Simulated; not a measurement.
How long does r²SCAN take for YPb2?

The system is a crystal of composition YPb2. A relaxation of cell and atoms at the r²SCAN level (6 atoms, 8×8×8 k mesh) needed 8.8 min, on 1 thread of an Arm Neoverse V2. Every run below took under ten minutes.

Starting cell: 6 atoms, space group Cmcm, edges of 8.539, 8.539 and 4.450 Å, angles of 90°, 90° and 149.1°, 27.77 Å³ per atom. Relaxations of cell and atoms, run with an electronic-structure code. Settings: an 8×8×8 k mesh; no spin polarisation.

Method  Basis        Relaxed volume (Å³/atom)  Gap (eV)  Wall time  Hardware
PBE     PAW, 420 eV  29.01                     none      3.4 min    1 thread, Intel Xeon 6975P-C (Granite Rapids)
PBEsol  PAW, 420 eV  27.48                     none      69 s       4 threads, Arm Neoverse V2
r²SCAN  PAW, 500 eV  28.51                     none      8.8 min    1 thread, Arm Neoverse V2

No ratio to PBE is drawn for r²SCAN, since the runs differ in hardware and settings.

The r²SCAN run was launched with:
    dft run input.yaml --threads 1 --pin off --max-ram 2560MiB --backend cpu --events-out ev --progress --plain --runs-dir out

Each time is the wall time of a single run on a host shared with other jobs, which makes it rough. The program was a development build of December 2026, and later builds may differ in speed. The results hold for the settings shown, and need not be converged.
